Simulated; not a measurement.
# Timings for CAuFO: PBE0 and CCSD(T)

CAuFO (SMILES O=[C](F)[Au]) has 4 atoms, and is taken here as neutral and with spin multiplicity 1. A run at the CCSD(T)/def2-TZVPP level (149 basis functions) needed 2.0 min, on 1 thread of an AMD EPYC (Zen 3). Every run below took under five minutes.

Neighbour distances: Au–C 1.98 Å, C–F 1.33 Å, C–O 1.18 Å. Single points, computed with an electronic-structure code. Settings: core potential. Hardware for each run: 1 thread of an AMD EPYC (Zen 3).
- PBE0 (def2-TZVPD, 160 functions; also forces): 13 s; energy −348.77686 hartree, HOMO–LUMO gap 4.74 eV, dipole 3.40 D
- CCSD(T) (def2-TZVPP, 149 functions; 3 frozen orbitals): 2.0 min; energy −348.29267 hartree, correlation energy −1.25402 hartree

No cost ratio is given, since the runs differ in settings.

The CCSD(T)/def2-TZVPP run was launched with `dft run input.yaml --threads 1 --pin off --max-ram 2610MiB --events-out events.jsonl --progress --plain --runs-dir runs`.

Times are wall-clock times, each measured once on a host shared with other jobs, which makes it rough. The program was a development build of December 2026, and later builds may differ in speed. Unless noted, its times include a search for a lower state from other starts. Results belong to these settings; their convergence is not shown here.
